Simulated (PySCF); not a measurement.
# Timings for CH4ClFSSi: BLYP, CCSD and more

CH4ClFSSi (SMILES C[Si](F)(S)Cl) has 9 atoms, and is taken here as neutral and with spin multiplicity 1. A run at the CCSD/6-31G* level (90 basis functions) needed 16 s in PySCF, on 1 thread of an Intel Xeon at 2.7 GHz. Every run below took under five minutes.

Neighbour distances include: Si–Cl 2.04 Å, Si–S 2.12 Å, Si–F 1.59 Å, Si–C 1.84 Å. Single points, run with PySCF 2.14.0. Hardware for each run: 1 thread of an Intel Xeon at 2.7 GHz.
- BLYP (6-311G**, 138 functions; also forces): 71 s; energy −1288.42292 hartree, HOMO–LUMO gap 5.95 eV, dipole 2.82 D
- HF (def2-SVP, 102 functions; also forces): 12 s; energy −1285.29168 hartree, HOMO–LUMO gap 14.75 eV, dipole 2.79 D
- B3LYP (6-311+G**, 158 functions; also forces): 98 s; energy −1288.52428 hartree, HOMO–LUMO gap 7.10 eV, dipole 2.76 D
- PBE0 (def2-SVP, 102 functions; also forces): 45 s; energy −1287.37753 hartree, HOMO–LUMO gap 8.44 eV, dipole 2.66 D
- MP2 (6-311+G**, 158 functions; 17 frozen orbitals; also forces): 2.1 min; energy −1286.54880 hartree, correlation energy −0.72412 hartree
- CCSD (6-31G*, 90 functions; 17 frozen orbitals): 16 s; energy −1286.37944 hartree, correlation energy −0.67463 hartree

On like hardware and at like settings, MP2/6-311+G** took about 1.3 times as long as B3LYP/6-311+G**. No ratio to B3LYP/6-311+G** is drawn for CCSD/6-31G*, since the runs differ in settings.

The CCSD/6-31G* run was launched with `OMP_NUM_THREADS=1 python run.py`.

Each time is the wall time of a single run on a shared host, where other jobs can slow it. The results hold for the settings shown, and need not be converged.
